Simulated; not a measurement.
# The cost of calculations on C2H3B

C2H3B (SMILES [CH]=B[CH2+]) has 6 atoms, and is taken here with a charge of +1 and with spin multiplicity 2. A run at the CCSD(T)/def2-TZVP level (111 basis functions) finished in 33 s, on 1 thread of an AMD EPYC 7R43 (Zen 3). Every run below took under a minute.

Neighbour distances: B–C 1.39 to 1.44 Å, C–H 1.07 to 1.09 Å. Single points, run with an electronic-structure code. Settings: unrestricted. Each run used 1 thread of an AMD EPYC 7R43 (Zen 3).
- r²SCAN-D4 (def2-SVP, 57 functions; no search from other starts): 1.9 s; energy −102.25288 hartree
- HF (STO-3G, 18 functions): 0.38 s; energy −100.55765 hartree

No cost ratio is given, since the runs differ in settings. ⟨S²⟩ of the unrestricted determinant reaches 1.58, against 0.75 for a pure spin state.

Another geometry was used too. Neighbour distances: B–C 1.41 to 1.45 Å, C–H 1.09 to 1.10 Å. Single point, computed with an electronic-structure code. Settings: def2-TZVP (111 functions); unrestricted. CCSD(T) (3 frozen orbitals) took 33 s on 1 thread of an AMD EPYC 7R43 (Zen 3). Result: energy −102.17044 hartree, correlation energy −0.35838 hartree.

⟨S²⟩ of the unrestricted determinant reaches 1.62, against 0.75 for a pure spin state.

The CCSD(T)/def2-TZVP run was launched with `dft run input.yaml --threads 1 --pin off --max-ram 2610MiB --events-out events.jsonl --progress --plain --runs-dir runs`.

Each time is the wall time of a single run on a host shared with other jobs, which makes it rough. The times of the program are those of a development build of December 2026. Unless noted, its times include a search for a lower state from other starts. The results hold for the settings shown, and need not be converged.
